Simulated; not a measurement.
C3H7BrOSi at 3 levels of theory: results, times and hardware

C3H7BrOSi (SMILES [SiH3]C1OCC1Br) has 13 atoms, and is taken here as neutral and with spin multiplicity 1. A run at the CCSD(T)/def2-SVP level (141 basis functions) needed 14 s, on 2 threads of an Intel Xeon 6975P-C (Granite Rapids). Every run below took under a minute.

Neighbour distances include: C–Br 1.96 Å, Si–C 1.91 Å, C–O 1.44 to 1.45 Å, C–C 1.54 to 1.55 Å. Single points, computed with an electronic-structure code. Hardware for each run: 2 threads of an Intel Xeon 6975P-C (Granite Rapids).

Method   Basis                       Energy (hartree)  Correlation energy (hartree)  Wall time  Notes
MP2      def2-TZVPP (312 functions)  −3055.05586       −1.13635                      9.3 s      18 frozen orbitals
CCSD(T)  def2-SVP (141 functions)    −3054.28663       −1.00776                      14 s       18 frozen orbitals

No ratio is drawn from the two times, since the runs differ in settings.

Another geometry was used too. Neighbour distances include: C–Br 1.94 Å, Si–C 1.91 Å, C–O 1.42 to 1.45 Å, C–C 1.52 Å. Single point, computed with an electronic-structure code. Settings: def2-SVP (141 functions); no search from other starts. r²SCAN-D4 took 1.5 s on 2 threads of an Intel Xeon 6975P-C (Granite Rapids). Result: energy −3056.65447 hartree, HOMO–LUMO gap 5.04 eV.

The CCSD(T)/def2-SVP run was launched with:
    dft run input.yaml --threads 2 --pin off --max-ram 5220MiB --events-out events.jsonl --progress --plain --runs-dir runs

Each time is the wall time of a single run on a host shared with other jobs, which makes it rough. The program was a development build of December 2026, and later builds may differ in speed. Unless noted, its times include a search for a lower state from other starts. The results hold for the settings shown, and need not be converged.
